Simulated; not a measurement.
# The cost of calculations on C2H3LiOZn

C2H3LiOZn (SMILES [Li][O][C](=C)[ZnH]) has 8 atoms, and is taken here as neutral and with spin multiplicity 1. A run at the r²SCAN-D4/def2-SVP level (97 basis functions) finished in 1.4 s, on 1 thread of an AMD EPYC 9R45 (Zen 5). Every run below took under ten seconds.

Neighbour distances include: Zn–C 1.99 Å, C–O 1.33 Å, C–C 1.34 Å, Li–O 1.56 Å. Single points, run with an electronic-structure code. Hardware for each run: 1 thread of an AMD EPYC 9R45 (Zen 5).

| Method | Basis | Energy (hartree) | Wall time | Notes |
| --- | --- | --- | --- | --- |
| r²SCAN-D4 | def2-SVP (97 functions) | −1939.65485 | 1.4 s | no search from other starts |
| HF | STO-3G (41 functions) | −1914.92352 | 0.68 s |  |

No ratio is drawn from the two times, since the runs differ in settings.

The r²SCAN-D4/def2-SVP run was launched with `dft run input.yaml --threads 1 --pin off --max-ram 2610MiB --events-out events.jsonl --progress --plain --runs-dir runs`.

Each time is the wall time of a single run on a host shared with other jobs, which makes it rough. The program was a development build of December 2026, and later builds may differ in speed. Unless noted, its times include a search for a lower state from other starts. Results belong to these settings; their convergence is not shown here.
